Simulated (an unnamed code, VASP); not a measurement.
# Al17: results and run times by method

The system is a slab of composition Al17. A relaxation of the atoms at the r²SCAN level (17 atoms, 12×4×1 k mesh) needed 5.2 min in the unnamed code, on 2 threads of an Intel Xeon Platinum 8175M (Skylake).

Cell: 17 atoms, edges of 2.839, 8.518 and 25.708 Å, angles of 90°. Single point with forces, stress and fields on a grid, computed with VASP 6.6.1. Settings: plane waves to 520 eV with PAW (Al); a 12×4×1 k mesh; no spin polarisation; PBEsol. Result: no gap, largest force 0.014 eV/Å.

Another structure of this composition, at the start: 17 atoms, edges of 2.822, 9.682 and 24.453 Å, angles of 90°, 90° and 98.4°. Relaxation of the atoms, computed with the unnamed code. Further output: fields on a grid. Settings: plane waves to 500 eV with PAW; a 12×4×1 k mesh; no spin polarisation. r²SCAN took 5.2 min on 2 threads of an Intel Xeon Platinum 8175M (Skylake). Result: no gap.

The r²SCAN run was launched with `dft run input.yaml --threads 2 --pin off --max-ram 5120MiB --backend cpu --events-out ev --progress --plain --runs-dir out`.

Each time is the wall time of a single run on a host shared with other jobs, which makes it rough. The unnamed code was a development build of December 2026, and later builds may differ in speed. Results belong to these settings; their convergence is not shown here.
